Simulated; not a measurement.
# The cost of calculations on CH6NSn

CH6NSn (SMILES C[NH][SnH2]) has 9 atoms, and is taken here as neutral and with spin multiplicity 2. A run at the CCSD(T)/def2-TZVPP level (196 basis functions) finished in 4.5 min, on 4 threads of an Arm Neoverse V1. Every run below took under five minutes.

Neighbour distances include: Sn–N 2.04 Å, C–N 1.45 Å, Sn–H 1.73 Å, N–H 1.01 Å. Single points, computed with an electronic-structure code. Settings: unrestricted; core potential. Hardware for each run: 4 threads of an Arm Neoverse V1.

| Method | Basis | Energy (hartree) | Correlation energy (hartree) | Dipole (D) | Wall time | Notes |
| --- | --- | --- | --- | --- | --- | --- |
| LDA | def2-TZVPP (196 functions) | −309.56208 | – | – | 1.4 s |  |
| revPBE-D4 | def2-TZVPP (196 functions) | −310.79339 | – | – | 2.4 s |  |
| B97M-V | def2-TZVPP (196 functions) | −310.74965 | – | – | 11 s |  |
| r²SCAN-D4 | def2-TZVPP (196 functions) | −310.78163 | – | 1.49 | 6.0 s | also forces |
| HSE06-D4 | def2-TZVPP (196 functions) | −310.64191 | – | – | 3.9 s |  |
| PBE0-D4 | def2-TZVPP (196 functions) | −310.64951 | – | – | 3.9 s |  |
| r²SCANh-D4 | def2-TZVPP (196 functions) | −310.76497 | – | – | 6.5 s |  |
| B2PLYP | def2-TZVPP (196 functions) | −310.45899 | – | – | 6.5 s | 6 frozen orbitals |
| MP2 | def2-QZVPP (376 functions) | −310.10703 | −0.94735 | – | 20 s | 6 frozen orbitals |
| RPA@PBE | def2-TZVPP (196 functions) | −310.23611 | −1.13276 | – | 6.5 s | 6 frozen orbitals |
| CCSD(T) | def2-TZVPP (196 functions) | −309.91367 | −0.76095 | – | 4.5 min | 6 frozen orbitals |

No ratio to LDA/def2-TZVPP is drawn for the higher levels, because of different settings or searches for a lower state.

The CCSD(T)/def2-TZVPP run was launched with `dft run in.yaml --threads 4 --pin off --events-out ev --progress --plain --max-ram 10444MiB`.

Times are wall-clock times, each measured once on a host shared with other jobs, which makes it rough. The times of the program are those of a development build of December 2026. Unless noted, its times include a search for a lower state from other starts. Results belong to these settings; their convergence is not shown here.
